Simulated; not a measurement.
# The cost of calculations on CKLiO2

CKLiO2 has 5 atoms, and is taken here as neutral and with spin multiplicity 1. A run at the CCSD(T)/def2-TZVPP level (145 basis functions) took 59 s, on 1 thread of an Arm Neoverse V1. Every run below took under five minutes.

Neighbour distances include: K–O 2.45 Å, K–C 2.61 Å, C–O 1.26 to 1.34 Å, Li–O 1.80 to 1.81 Å. Single points, run with an electronic-structure code. Each run used 1 thread of an Arm Neoverse V1.

| Method | Basis | Energy (hartree) | Correlation energy (hartree) | HOMO–LUMO gap (eV) | Dipole (D) | Wall time | Notes |
| --- | --- | --- | --- | --- | --- | --- | --- |
| PBE0 | def2-TZVPD (170 functions) | −795.74992 | – | 2.61 | 6.80 | 9.3 s | also forces |
| CCSD(T) | def2-TZVPP (145 functions) | −795.20641 | −0.87445 | – | – | 59 s | 8 frozen orbitals |

No cost ratio is given, since the runs differ in settings.

The CCSD(T)/def2-TZVPP run was launched with `dft run input.yaml --threads 1 --pin off --max-ram 2610MiB --events-out events.jsonl --progress --plain --runs-dir runs`.

Each time is the wall time of a single run on a host shared with other jobs, which makes it rough. The times of the program are those of a development build of December 2026. Unless noted, its times include a search for a lower state from other starts. The results hold for the settings shown, and need not be converged.
